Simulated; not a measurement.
# MgCd3: results and run times by method

The system is a crystal of composition MgCd3. A relaxation of cell and atoms at the r²SCAN level (4 atoms, 14×10×10 k mesh) finished in 8.1 min, on 1 thread of a virtual AMD Turin (Zen 5). Every run below took under ten minutes.

Starting cell: 4 atoms, space group Pmm2, edges of 3.229, 4.970 and 5.304 Å, angles of 90°, 21.28 Å³ per atom. Relaxations of cell and atoms, computed with an electronic-structure code. Settings: a 14×10×10 k mesh; no spin polarisation.

| Method | Basis | Relaxed volume (Å³/atom) | Gap (eV) | Wall time | Hardware |
| --- | --- | --- | --- | --- | --- |
| PBE | PAW, 420 eV | 22.21 | none | 8.3 min | 1 thread, Arm Neoverse V2 |
| r²SCAN | PAW, 500 eV | 21.23 | none | 8.1 min | 1 thread, virtual AMD Turin (Zen 5) |

No cost ratio is given, since the runs differ in hardware and settings.

The r²SCAN run was launched with `dft run input.yaml --threads 1 --pin off --max-ram 3072MiB --backend cpu --events-out ev --progress --plain --runs-dir out`.

Times are wall-clock times, each measured once on a shared host, where other jobs can slow it. The program was a development build of December 2026, and later builds may differ in speed. Results belong to these settings; their convergence is not shown here.
